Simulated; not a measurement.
# How long does r²SCAN take for AlBSiH?

AlBSiH (SMILES [B]1=[Si+][AlH]1) has 4 atoms, and is taken here with a charge of +1 and with spin multiplicity 1. A run at the r²SCAN-D4/def2-SVP level (55 basis functions) needed 1.0 s, on 1 thread of an Intel Xeon 6975P-C (Granite Rapids). Every run below took under ten seconds.

Neighbour distances: Al–Si 2.58 Å, B–Si 1.82 Å, Al–B 2.02 Å, Al–H 1.59 Å. Single points, computed with an electronic-structure code. Each run used 1 thread of an Intel Xeon 6975P-C (Granite Rapids).

| Method | Basis | Energy (hartree) | HOMO–LUMO gap (eV) | Wall time | Notes |
| --- | --- | --- | --- | --- | --- |
| r²SCAN-D4 | def2-SVP (55 functions) | −556.65558 | 0.34 | 1.0 s | no search from other starts |
| HF | STO-3G (24 functions) | −549.17627 | – | 0.20 s |  |

No cost ratio is given, since the runs differ in settings.

The r²SCAN-D4/def2-SVP run was launched with `dft run input.yaml --threads 1 --pin off --max-ram 2610MiB --events-out events.jsonl --progress --plain --runs-dir runs`.

Times are wall-clock times, each measured once on a host shared with other jobs, which makes it rough. The times of the program are those of a development build of December 2026. Unless noted, its times include a search for a lower state from other starts. The results hold for the settings shown, and need not be converged.
